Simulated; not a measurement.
# Cs4La3B: results and run times by method

The system is a crystal of composition Cs4La3B. A run at the r²SCAN level (8 atoms, 6×6×4 k mesh) finished in 2.8 min, on 1 thread of an Arm Neoverse V1. Every run below took under five minutes.

Cell: 8 atoms, space group P4/mmm, edges of 6.021, 6.021 and 12.563 Å, angles of 90°, 56.93 Å³ per atom. Single points with forces and stress, computed with an electronic-structure code. Settings: no spin polarisation. Each one ran with 1 thread of an Arm Neoverse V1.
- PBE (plane waves to 420 eV with PAW; 4×4×2 mesh): 37 s; no gap, pressure −0.2 GPa, largest force 0.018 eV/Å
- r²SCAN (plane waves to 500 eV with PAW; 6×6×4 mesh): 2.8 min; no gap, pressure −0.3 GPa, largest force 0.043 eV/Å

No ratio is drawn from the two times, since the runs differ in settings.

The r²SCAN run was launched with `dft run input.yaml --threads 1 --pin off --max-ram 2560MiB --backend cpu --events-out ev --progress --plain --runs-dir out`.

Each time is the wall time of a single run on a host shared with other jobs, which makes it rough. The program was a development build of December 2026, and later builds may differ in speed. The results hold for the settings shown, and need not be converged.
